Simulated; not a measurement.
LaNi: results and run times by method

The system is a crystal of composition LaNi. A run at the HSE06 level (4 atoms, 6×6×4 k mesh) took 2.1 min, on 4 threads of an Arm Neoverse V1. Every run below took under ten minutes.

Cell: 4 atoms, space group Cmcm, edges of 5.661, 5.661 and 4.294 Å, angles of 90°, 90° and 141°, 21.66 Å³ per atom. Single points with forces and stress, run with an electronic-structure code. Settings: no spin polarisation.

Method  Basis                         k mesh    Gap (eV)  Pressure (GPa)  Largest force (eV/Å)  Wall time  Hardware
PBEsol  PAW (an earlier set), 420 eV  4×4×4     none      0.4             0.052                 3.5 s      2 threads, Intel Xeon at 2.3 GHz
r²SCAN  PAW (an earlier set), 500 eV  12×12×10  none      3.0             0.034                 79 s       2 threads, Arm Neoverse V1
HSE06   PAW (an earlier set), 420 eV  6×6×4     none      3.8             0.154                 2.1 min    4 threads, Arm Neoverse V1

No ratio to PBEsol is drawn for r²SCAN or HSE06, since the runs differ in hardware and settings.

Starting cell: 4 atoms, space group Cmcm, edges of 5.775, 5.775 and 4.363 Å, angles of 90°, 90° and 141.5°, 22.66 Å³ per atom. Relaxations of cell and atoms, computed with an electronic-structure code. Settings: a 12×12×10 k mesh; no spin polarisation.

Method      Basis                         Relaxed volume (Å³/atom)  Gap (eV)  Wall time  Hardware                    Notes
PBE-D3(BJ)  PAW (an earlier set), 420 eV  21.87                     none      3.8 min    2 threads, Arm Neoverse V1
r²SCAN      PAW (an earlier set), 500 eV  22.72                     none      8.8 min    2 threads, Arm Neoverse V2  also fields on a grid

No cost ratio is given, since the runs differ in hardware and settings.

The HSE06 run was launched with:
    dft run input.yaml --threads 4 --pin off --max-ram 10240MiB --backend cpu --events-out ev --progress --plain --runs-dir out

Times are wall-clock times, each measured once on a host shared with other jobs, which makes it rough. The program was a development build of December 2026, and later builds may differ in speed. The results hold for the settings shown, and need not be converged.
